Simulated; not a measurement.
# CH3B2O at 6 levels of theory: results, times and hardware

CH3B2O has 7 atoms, and is taken here as neutral and with spin multiplicity 2. A run at the CCSD(T)/def2-TZVPP level (166 basis functions) finished in 76 s, on 2 threads of an Arm Neoverse V2. Every run below took under five minutes.

Neighbour distances: C–O 1.14 Å, B–C 1.48 Å, B–B 1.68 Å, B–H 1.19 to 1.20 Å. Single points, run with an electronic-structure code. Settings: def2-TZVPP (166 functions); unrestricted. Each run used 2 threads of an Arm Neoverse V2.
- PBE-D4: 1.9 s; energy −164.61536 hartree
- r²SCAN-D4: 3.7 s; energy −164.73354 hartree
- B3LYP-D4: 2.5 s; energy −164.84636 hartree
- PBE0-D4: 2.4 s; energy −164.62476 hartree
- ωB97M-V: 8.0 s; energy −164.75819 hartree
- CCSD(T) (4 frozen orbitals): 76 s; energy −164.46579 hartree, correlation energy −0.61250 hartree

No ratio to PBE-D4 is drawn for the higher levels, because of different settings or searches for a lower state.

The CCSD(T) run was launched with `dft run in.yaml --threads 2 --pin off --events-out ev --progress --plain --max-ram 4352MiB`.

Each time is the wall time of a single run on a shared host, where other jobs can slow it. The program was a development build of December 2026, and later builds may differ in speed. Unless noted, its times include a search for a lower state from other starts. The results hold for the settings shown, and need not be converged.
